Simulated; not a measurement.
# How long does r²SCAN take for C2H8CaSi?

C2H8CaSi has 12 atoms, and is taken here as neutral and with spin multiplicity 1. A run at the r²SCAN-D4/def2-SVP level (110 basis functions) finished in 2.8 s, on 2 threads of an Arm Neoverse V2. Every run below took under ten seconds.

Neighbour distances include: Ca–Si 2.70 Å, Si–C 1.94 Å, C–C 1.52 Å, Si–H 1.50 Å. Single points, run with an electronic-structure code. Each run used 2 threads of an Arm Neoverse V2.

| Method | Basis | Energy (hartree) | Wall time | Notes |
| --- | --- | --- | --- | --- |
| r²SCAN-D4 | def2-SVP (110 functions) | −1047.65730 | 2.8 s | no search from other starts |
| HF | STO-3G (40 functions) | −1034.98929 | 0.16 s |  |

No cost ratio is given, since the runs differ in settings.

The r²SCAN-D4/def2-SVP run was launched with `dft run input.yaml --threads 2 --pin off --max-ram 4350MiB --events-out events.jsonl --progress --plain --runs-dir runs`.

Times are wall-clock times, each measured once on a host shared with other jobs, which makes it rough. The program was a development build of December 2026, and later builds may differ in speed. Unless noted, its times include a search for a lower state from other starts. The results hold for the settings shown, and need not be converged.
